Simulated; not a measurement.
# The cost of calculations on ZnO2

The system is a crystal of composition ZnO2. A relaxation of cell and atoms at the r²SCAN level (12 atoms, 8×8×4 k mesh) needed 6.3 min, on 2 threads of an Intel Xeon Platinum 8259CL (Cascade Lake). Every run below took under ten minutes.

Starting cell: 12 atoms, space group P2_12_12_1, edges of 3.201, 3.923 and 9.994 Å, angles of 90°, 10.46 Å³ per atom. Relaxations of cell and atoms, computed with an electronic-structure code. Settings: an 8×8×4 k mesh; no spin polarisation.

| Method | Basis | Relaxed volume (Å³/atom) | Gap (eV) | Wall time | Hardware | Notes |
| --- | --- | --- | --- | --- | --- | --- |
| PBE | PAW, 420 eV | 10.45 | 1.25 | 3.4 min | 1 thread, Intel Xeon 6975P-C (Granite Rapids) | also fields on a grid |
| r²SCAN | PAW, 500 eV | 9.96 | 1.90 | 6.3 min | 2 threads, Intel Xeon Platinum 8259CL (Cascade Lake) |  |

No ratio is drawn from the two times, since the runs differ in hardware and settings.

The r²SCAN run was launched with `dft run input.yaml --threads 2 --pin off --max-ram 5120MiB --backend cpu --events-out ev --progress --plain --runs-dir out`.

Times are wall-clock times, each measured once on a shared host, where other jobs can slow it. The times of the program are those of a development build of December 2026. Gaps are read on the k mesh, which can miss the band edges. Results belong to these settings; their convergence is not shown here.
